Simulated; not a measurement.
# CHPSnTe: results and run times by method

CHPSnTe (SMILES P#[C][Sn]#[TeH]) has 5 atoms, and is taken here as neutral and with spin multiplicity 1. A run at the r²SCAN-D4/def2-SVP level (89 basis functions) took 2.4 s, on 1 thread of an Arm Neoverse V2.

Neighbour distances: Sn–Te 2.72 Å, Sn–C 2.14 Å, C–P 1.57 Å, Te–H 1.64 Å. Single points, computed with an electronic-structure code. Each run used 1 thread of an Arm Neoverse V2.

| Method | Basis | Energy (hartree) | Wall time | Notes |
| --- | --- | --- | --- | --- |
| r²SCAN-D4 | def2-SVP (89 functions) | −862.35698 | 2.4 s | no search from other starts; core potential |
| HF | STO-3G (69 functions) | −12885.27795 | 1.6 s |  |

No cost ratio is given, since the runs differ in settings.

The r²SCAN-D4/def2-SVP run was launched with `dft run input.yaml --threads 1 --pin off --max-ram 2610MiB --events-out events.jsonl --progress --plain --runs-dir runs`.

Times are wall-clock times, each measured once on a shared host, where other jobs can slow it. The program was a development build of December 2026, and later builds may differ in speed. Unless noted, its times include a search for a lower state from other starts. The results hold for the settings shown, and need not be converged.
